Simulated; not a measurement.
# How long does CCSD(T) take for AlBGeH4?

AlBGeH4 has 7 atoms, and is taken here as neutral and with spin multiplicity 1. A run at the CCSD(T)/def2-TZVPP level (177 basis functions) took 46 s, on 2 threads of an Arm Neoverse V1. Every run below took under a minute.

Neighbour distances: B–Ge 2.06 Å, Al–B 2.23 Å, Ge–H 1.54 to 1.55 Å, B–H 1.20 Å. Single points, run with an electronic-structure code. Settings: def2-TZVPP (177 functions). Each run used 2 threads of an Arm Neoverse V1.

| Method | Energy (hartree) | Correlation energy (hartree) | HOMO–LUMO gap (eV) | Wall time | Notes |
| --- | --- | --- | --- | --- | --- |
| PBE-D4 | −2346.09859 | – | – | 2.8 s |  |
| r²SCAN-D4 | −2346.53455 | – | – | 5.5 s |  |
| B3LYP-D4 | −2346.68723 | – | – | 3.6 s |  |
| PBE0-D4 | −2346.18476 | – | 2.21 | 3.5 s |  |
| ωB97M-V | −2346.44088 | – | – | 12 s |  |
| CCSD(T) | −2344.69200 | −0.47169 | – | 46 s | 15 frozen orbitals |

With matching settings and hardware, r²SCAN-D4 took about 2.0 times as long as PBE-D4, ωB97M-V about 4.1 times and CCSD(T) about 16 times.

The CCSD(T) run was launched with `dft run in.yaml --threads 2 --pin off --events-out ev --progress --plain --max-ram 4352MiB`.

Times are wall-clock times, each measured once on a host shared with other jobs, which makes it rough. The program was a development build of December 2026, and later builds may differ in speed. Unless noted, its times include a search for a lower state from other starts. The results hold for the settings shown, and need not be converged.
